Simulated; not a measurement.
AlSiNH6Se at 8 levels of theory: results, times and hardware

AlSiNH6Se (SMILES N[SiH2][AlH][SeH]) has 10 atoms, and is taken here as neutral and with spin multiplicity 1. A run at the CCSD(T)/def2-TZVPP level (247 basis functions) took 3.1 min, on 4 threads of an Arm Neoverse V1.

Neighbour distances include: Al–Se 2.33 Å, Al–Si 2.46 Å, Si–N 1.74 Å, Se–H 1.47 Å. Single points, run with an electronic-structure code. Each run used 4 threads of an Arm Neoverse V1.

Method     Basis                       Energy (hartree)  Correlation energy (hartree)  HOMO–LUMO gap (eV)  Dipole (D)  Wall time  Notes
PBE-D4     def2-TZVPP (247 functions)  −2991.22091       –                             3.10                0.46        3.1 s      also forces
r²SCAN-D4  def2-TZVPP (247 functions)  −2991.84106       –                             3.52                0.39        6.5 s      also forces
PBE0-D4    def2-TZVPP (247 functions)  −2991.35645       –                             4.96                –           4.2 s
ωB97M-V    def2-TZVPP (247 functions)  −2991.72742       –                             8.66                0.28        16 s       also forces
ωB97X-V    def2-TZVPP (247 functions)  −2991.61121       –                             9.08                –           11 s
B2PLYP     def2-TZVPP (247 functions)  −2991.27117       –                             –                   –           7.0 s      20 frozen orbitals
MP2        def2-QZVPP (466 functions)  −2989.83625       −1.02566                      –                   –           28 s       20 frozen orbitals
CCSD(T)    def2-TZVPP (247 functions)  −2989.50881       −0.76436                      –                   –           3.1 min    20 frozen orbitals

With matching settings and hardware, r²SCAN-D4/def2-TZVPP took about 2.1 times as long as PBE-D4/def2-TZVPP, and ωB97M-V/def2-TZVPP about 5.1 times. No ratio to PBE-D4/def2-TZVPP is drawn for the other higher levels, since the runs differ in settings.

The CCSD(T)/def2-TZVPP run was launched with:
    dft run in.yaml --threads 4 --pin off --events-out ev --progress --plain --max-ram 10444MiB

Times are wall-clock times, each measured once on a shared host, where other jobs can slow it. The program was a development build of December 2026, and later builds may differ in speed. Unless noted, its times include a search for a lower state from other starts. The results hold for the settings shown, and need not be converged.
